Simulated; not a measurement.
# Timings for C2H6BKO: r²SCAN and PBE0

C2H6BKO has 11 atoms, and is taken here as neutral and with spin multiplicity 3, which need not be its ground state. A run at the PBE0/def2-TZVPD level (241 basis functions) took 58 s, on 2 threads of an AMD EPYC (Zen 3). Every run below took under a minute.

Neighbour distances include: K–O 2.34 Å, K–C 3.40 Å, K–B 3.20 Å, B–O 1.31 Å. Single point, computed with an electronic-structure code. Settings: def2-TZVPD (241 functions); unrestricted. PBE0 took 58 s on 2 threads of an AMD EPYC (Zen 3). Result: energy −779.48265 hartree.

Another geometry was used too. Neighbour distances include: K–O 2.16 Å, K–C 3.04 Å, K–B 2.88 Å, B–O 1.28 Å. Single point, computed with an electronic-structure code. Settings: def2-SVP (110 functions); unrestricted; no search from other starts. r²SCAN-D4 took 12 s on 2 threads of an AMD EPYC (Zen 3). Result: energy −779.43587 hartree.

The PBE0/def2-TZVPD run was launched with `dft run input.yaml --threads 2 --pin off --max-ram 4350MiB --events-out events.jsonl --progress --plain --runs-dir runs`.

Each time is the wall time of a single run on a shared host, where other jobs can slow it. The times of the program are those of a development build of December 2026. Unless noted, its times include a search for a lower state from other starts. Results belong to these settings; their convergence is not shown here.
